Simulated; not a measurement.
# The cost of calculations on CH2CuLiOSi

CH2CuLiOSi has 7 atoms, and is taken here as neutral and with spin multiplicity 1. A run at the r²SCAN-D4/def2-SVP level (96 basis functions) took 8.7 s, on 1 thread of an Intel Xeon at 2.5 GHz (Skylake/Cascade Lake). Every run below took under ten seconds.

Neighbour distances include: Cu–Si 2.73 Å, Cu–O 1.87 Å, Cu–C 2.49 Å, Si–O 1.70 Å. Single points, run with an electronic-structure code. Each one ran with 1 thread of an Intel Xeon at 2.5 GHz (Skylake/Cascade Lake).
- r²SCAN-D4 (def2-SVP, 96 functions; no search from other starts): 8.7 s; energy −2051.54469 hartree
- HF (STO-3G, 44 functions): 6.9 s; energy −2025.63219 hartree

No ratio is drawn from the two times, since the runs differ in settings.

The r²SCAN-D4/def2-SVP run was launched with `dft run input.yaml --threads 1 --pin off --max-ram 2610MiB --events-out events.jsonl --progress --plain --runs-dir runs`.

Each time is the wall time of a single run on a host shared with other jobs, which makes it rough. The program was a development build of December 2026, and later builds may differ in speed. Unless noted, its times include a search for a lower state from other starts. The results hold for the settings shown, and need not be converged.
